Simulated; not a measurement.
The cost of calculations on CH3AsO

CH3AsO (SMILES [AsH3].[C-]#[O+]) has 6 atoms, and is taken here as neutral and with spin multiplicity 1. A run at the CCSD(T)/def2-TZVPPD level (182 basis functions) took 68 s, on 2 threads of an Arm Neoverse V1.

Neighbour distances: C–O 1.12 Å, As–H 1.52 Å. No bond of normal length joins CO and AsH3, which come within 3.51 Å. Single points, computed with an electronic-structure code. Each run used 2 threads of an Arm Neoverse V1.

Method     Basis                        Energy (hartree)  Correlation energy (hartree)  Wall time  Notes
PBE-D4     def2-TZVPPD (182 functions)  −2350.55572       –                             1.8 s
revPBE-D4  def2-TZVPPD (182 functions)  −2350.82384       –                             1.9 s
B97M-V     def2-TZVPPD (182 functions)  −2350.59210       –                             8.0 s
r²SCAN-D4  def2-TZVPPD (182 functions)  −2350.95062       –                             3.6 s
HF         STO-3G (31 functions)        −2322.23261       –                             0.15 s
B3LYP-D4   def2-TZVPPD (182 functions)  −2351.07846       –                             3.2 s
HSE06-D4   def2-TZVPPD (182 functions)  −2350.61603       –                             3.2 s
ωB97M-V    def2-TZVPPD (182 functions)  −2350.86200       –                             8.5 s
B2PLYP     def2-TZVPPD (182 functions)  −2350.57499       –                             4.9 s      11 frozen orbitals
MP2        def2-QZVPPD (323 functions)  −2349.71915       −0.95223                      14 s       11 frozen orbitals
CCSD(T)    def2-TZVPPD (182 functions)  −2349.40979       −0.69279                      68 s       11 frozen orbitals

On like hardware and at like settings, ωB97M-V/def2-TZVPPD took about 4.7 times as long as PBE-D4/def2-TZVPPD, B2PLYP/def2-TZVPPD about 2.7 times and CCSD(T)/def2-TZVPPD about 38 times. No ratio to PBE-D4/def2-TZVPPD is drawn for MP2/def2-QZVPPD, since the runs differ in settings.

The CCSD(T)/def2-TZVPPD run was launched with:
    dft run in.yaml --threads 2 --pin off --events-out ev --progress --plain --max-ram 5222MiB

Times are wall-clock times, each measured once on a host shared with other jobs, which makes it rough. The program was a development build of December 2026, and later builds may differ in speed. Unless noted, its times include a search for a lower state from other starts. The results hold for the settings shown, and need not be converged.
